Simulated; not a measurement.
# C3H8O4S at 3 levels of theory: results, times and hardware

C3H8O4S (SMILES CS(=O)(=O)OCCO) has 16 atoms, and is taken here as neutral and with spin multiplicity 1. A run at the CCSD(T)/def2-SVP level (156 basis functions) finished in 67 s, on 4 threads of an Arm Neoverse V1. Every run below took under five minutes.

Neighbour distances include: S–O 1.46 to 1.63 Å, C–S 1.78 Å, C–O 1.40 to 1.45 Å, C–C 1.53 Å. Single points, run with an electronic-structure code. Each run used 4 threads of an Arm Neoverse V1.
- MP2 (def2-TZVPP, 371 functions; 12 frozen orbitals): 14 s; energy −817.05396 hartree, correlation energy −1.66364 hartree
- CCSD(T) (def2-SVP, 156 functions; 12 frozen orbitals): 67 s; energy −816.08964 hartree, correlation energy −1.40278 hartree

No ratio is drawn from the two times, since the runs differ in settings.

Another geometry was used too. Neighbour distances include: S–O 1.43 to 1.61 Å, C–S 1.79 Å, C–O 1.40 to 1.42 Å, C–C 1.54 Å. Single point, run with an electronic-structure code. Settings: def2-SVP (156 functions); no search from other starts. r²SCAN-D4 took 2.5 s on 4 threads of an Arm Neoverse V1. Result: energy −817.46233 hartree.

The CCSD(T)/def2-SVP run was launched with `dft run input.yaml --threads 4 --pin off --max-ram 7830MiB --events-out events.jsonl --progress --plain --runs-dir runs`.

Each time is the wall time of a single run on a shared host, where other jobs can slow it. The program was a development build of December 2026, and later builds may differ in speed. Unless noted, its times include a search for a lower state from other starts. The results hold for the settings shown, and need not be converged.
